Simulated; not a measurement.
# Timings for CH5ClNSi: BLYP, CCSD(T) and more

CH5ClNSi (SMILES C[SiH]([NH])Cl) has 9 atoms, and is taken here as neutral and with spin multiplicity 2. A run at the CCSD(T)/def2-TZVPP level (216 basis functions) took 64 s, on 4 threads of an AMD EPYC 9R45 (Zen 5). Every run below took under five minutes.

Neighbour distances include: Si–Cl 2.05 Å, Si–N 1.74 Å, Si–C 1.86 Å, Si–H 1.49 Å. Single points, run with an electronic-structure code. Settings: unrestricted. Each one ran with 4 threads of an AMD EPYC 9R45 (Zen 5).

| Method | Basis | Energy (hartree) | Correlation energy (hartree) | Dipole (D) | Wall time | Notes |
| --- | --- | --- | --- | --- | --- | --- |
| BLYP-D4 | def2-TZVPP (216 functions) | −845.60513 | – | – | 1.4 s |  |
| revPBE-D4 | def2-TZVPP (216 functions) | −845.48352 | – | – | 1.4 s |  |
| B97M-V | def2-TZVPP (216 functions) | −845.44123 | – | – | 4.0 s |  |
| r²SCAN-D4 | def2-TZVPP (216 functions) | −845.53334 | – | 2.88 | 2.8 s | also forces |
| HSE06-D4 | def2-TZVPP (216 functions) | −845.23823 | – | – | 2.3 s |  |
| PBE0-D4 | def2-TZVPP (216 functions) | −845.25839 | – | – | 2.1 s |  |
| r²SCANh-D4 | def2-TZVPP (216 functions) | −845.52680 | – | – | 3.2 s |  |
| PBE-QIDH | def2-TZVPP (216 functions) | −845.07079 | – | – | 2.8 s | 12 frozen orbitals |
| MP2 | def2-QZVPP (404 functions) | −844.50718 | −0.71012 | – | 13 s | 12 frozen orbitals |
| RPA@PBE | def2-TZVPP (216 functions) | −844.85225 | −1.13610 | – | 2.9 s | 12 frozen orbitals |
| CCSD(T) | def2-TZVPP (216 functions) | −844.50839 | −0.73794 | – | 64 s | 12 frozen orbitals |

No ratio to BLYP-D4/def2-TZVPP is drawn for the higher levels, because of different settings or searches for a lower state.

The CCSD(T)/def2-TZVPP run was launched with `dft run in.yaml --threads 4 --pin off --events-out ev --progress --plain --max-ram 10444MiB`.

Each time is the wall time of a single run on a shared host, where other jobs can slow it. The program was a development build of December 2026, and later builds may differ in speed. Unless noted, its times include a search for a lower state from other starts. Results belong to these settings; their convergence is not shown here.
